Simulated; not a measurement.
# How long does HSE06 take for MgO?

The system is a periodic cell of composition MgO. A run at the HSE06 level (216 atoms, 1×1×1 shifted k mesh) took 3.1 min, on one NVIDIA GB200 GPU and 8 threads of an Arm Neoverse V2. Every run below took under five minutes.

Cell: 216 atoms, space group Fm-3m, edges of 12.643 Å, angles of 90°, 9.36 Å³ per atom. Single points with forces, populations and analysis of states, computed with an electronic-structure code. Settings: no spin polarisation. Each run used one NVIDIA GB200 GPU and 8 threads of an Arm Neoverse V2.
- PBEsol (plane waves to 420 eV with PAW; 1×1×1 shifted mesh; symmetry off; also stress): 47 s; gap 5.13 eV
- r²SCAN (plane waves to 500 eV with PAW; 1×1×1 mesh): 7.1 s; gap 5.61 eV
- HSE06 (plane waves to 420 eV with PAW; 1×1×1 shifted mesh; symmetry off): 3.1 min; gap 6.97 eV

No ratio to PBEsol is drawn for r²SCAN or HSE06, since the runs differ in settings. The gap is 1.84 eV wider with HSE06 than with PBEsol.

The HSE06 run was launched with `dft run in.yaml --threads 8 --pin off --max-ram 118750MiB --runs-dir r --events-out ev --progress --plain --backend cuda --devices 0, --max-vram 170GiB`.

Each time is the wall time of a single run on a host shared with other jobs, which makes it rough. Other jobs may have used the GPU too. The times of the program are those of a development build of December 2026. Gaps are read on the k mesh, which can miss the band edges. Results belong to these settings; their convergence is not shown here.
